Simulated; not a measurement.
# What PBE0 and CCSD(T) cost for CH2BeCl

CH2BeCl (SMILES [BeH][CH]Cl) has 5 atoms, and is taken here as neutral and with spin multiplicity 2. A run at the CCSD(T)/def2-TZVPP level (120 basis functions) finished in 29 s, on 1 thread of an Arm Neoverse V2. Every run below took under a minute.

Neighbour distances: C–Cl 1.73 Å, Be–C 1.66 Å, C–H 1.09 Å, Be–H 1.33 Å. Single points, computed with an electronic-structure code. Settings: unrestricted. Each one ran with 1 thread of an Arm Neoverse V2.
- PBE0 (def2-TZVPD, 123 functions; also forces): 3.9 s; energy −513.98492 hartree, dipole 0.99 D
- CCSD(T) (def2-TZVPP, 120 functions; 6 frozen orbitals): 29 s; energy −513.60425 hartree, correlation energy −0.45763 hartree

No ratio is drawn from the two times, since the runs differ in settings.

The CCSD(T)/def2-TZVPP run was launched with `dft run input.yaml --threads 1 --pin off --max-ram 2610MiB --events-out events.jsonl --progress --plain --runs-dir runs`.

Times are wall-clock times, each measured once on a host shared with other jobs, which makes it rough. The times of the program are those of a development build of December 2026. Unless noted, its times include a search for a lower state from other starts. Results belong to these settings; their convergence is not shown here.
